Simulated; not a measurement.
# C2H8BCl: results and run times by method

C2H8BCl has 12 atoms, and is taken here as neutral and with spin multiplicity 1. A run at the CCSD(T)/def2-TZVPP level (247 basis functions) took 90 s, on 4 threads of an Arm Neoverse V1. Every run below took under five minutes.

Neighbour distances include: B–Cl 2.16 Å, C–C 1.52 Å, B–C 1.68 Å, Cl–H 1.49 Å. The geometry comes from a search for a transition state. Single points, run with an electronic-structure code. Each run used 4 threads of an Arm Neoverse V1.

| Method | Basis | Energy (hartree) | Correlation energy (hartree) | HOMO–LUMO gap (eV) | Wall time | Notes |
| --- | --- | --- | --- | --- | --- | --- |
| LDA | def2-TZVPP (247 functions) | −563.52559 | – | – | 1.1 s |  |
| PBE-D4 | def2-TZVPP (247 functions) | −565.74103 | – | – | 1.8 s |  |
| B97M-V | def2-TZVPP (247 functions) | −565.97516 | – | – | 7.5 s |  |
| r²SCAN-D4 | def2-TZVPP (247 functions) | −565.98629 | – | – | 3.6 s |  |
| HF | STO-3G (32 functions) | −558.32041 | – | – | 0.10 s |  |
| B3LYP-D4 | def2-TZVPP (247 functions) | −566.12404 | – | – | 2.2 s |  |
| PBE0-D4 | def2-TZVPP (247 functions) | −565.80032 | – | 8.74 | 2.5 s |  |
| ωB97M-V | def2-TZVPP (247 functions) | −565.98061 | – | – | 7.0 s |  |
| PBE-QIDH | def2-TZVPP (247 functions) | −565.69527 | – | – | 4.6 s | 8 frozen orbitals |
| MP2 | def2-QZVPP (481 functions) | −565.32644 | −0.75233 | – | 20 s | 8 frozen orbitals |
| RPA@PBE | def2-TZVPP (247 functions) | −565.71811 | −1.20445 | – | 4.3 s | 8 frozen orbitals |
| CCSD(T) | def2-TZVPP (247 functions) | −565.34204 | −0.78599 | – | 90 s | 8 frozen orbitals |

At the same numerical settings on the same kind of machine, PBE-QIDH/def2-TZVPP took about 2.6 times as long as PBE-D4/def2-TZVPP, RPA@PBE/def2-TZVPP about 2.4 times and CCSD(T)/def2-TZVPP about 50 times. No ratio to PBE-D4/def2-TZVPP is drawn for MP2/def2-QZVPP, since the runs differ in settings.

The CCSD(T)/def2-TZVPP run was launched with `dft run in.yaml --threads 4 --pin off --events-out ev --progress --plain --max-ram 9574MiB`.

Times are wall-clock times, each measured once on a shared host, where other jobs can slow it. The times of the program are those of a development build of December 2026. Unless noted, its times include a search for a lower state from other starts. Results belong to these settings; their convergence is not shown here.
